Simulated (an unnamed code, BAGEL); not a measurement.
# C3H6S at 4 levels of theory: results, times and hardware

C3H6S (SMILES C=CCS) has 10 atoms, and is taken here as neutral and with spin multiplicity 1. A run at the B3LYP/6-31G* level (72 basis functions) needed 13 s in BAGEL, on 1 thread of an Intel Xeon Platinum 8259CL (Cascade Lake). Every run below took under a minute.

Neighbour distances: C–S 1.82 Å, C–C 1.33 to 1.49 Å, S–H 1.34 Å, C–H 1.08 to 1.09 Å. Single points, computed with BAGEL 1.2.2. Settings: 6-31G* (72 functions); density fitting with qzvpp-jkfit. Each run used 1 thread of an Intel Xeon Platinum 8259CL (Cascade Lake).
- HF: 1.5 s; energy −514.57397 hartree, HOMO–LUMO gap 13.86 eV, dipole 1.73 D
- B3LYP: 13 s; energy −516.08321 hartree, HOMO–LUMO gap 6.52 eV, dipole 1.66 D
- PBE0: 14 s; energy −515.77713 hartree, HOMO–LUMO gap 6.97 eV, dipole 1.71 D

No ratio to HF is drawn for B3LYP or PBE0, because of a very short run.

Another geometry was used too. Neighbour distances: C–S 1.84 Å, C–C 1.32 to 1.49 Å, S–H 1.33 Å, C–H 1.08 to 1.09 Å. Single point, run with the unnamed code. Settings: def2-SVP (90 functions); no search from other starts. r²SCAN-D4 took 1.3 s on 1 thread of an AMD EPYC 9R14 (Zen 4). Result: energy −515.77342 hartree.

The B3LYP/6-31G* run was launched with `BAGEL_NUM_THREADS=1 BAGEL dft.json > dft.out`.

Times are wall-clock times, each measured once on a shared host, where other jobs can slow it. The unnamed code was a development build of December 2026, and later builds may differ in speed. The results hold for the settings shown, and need not be converged.
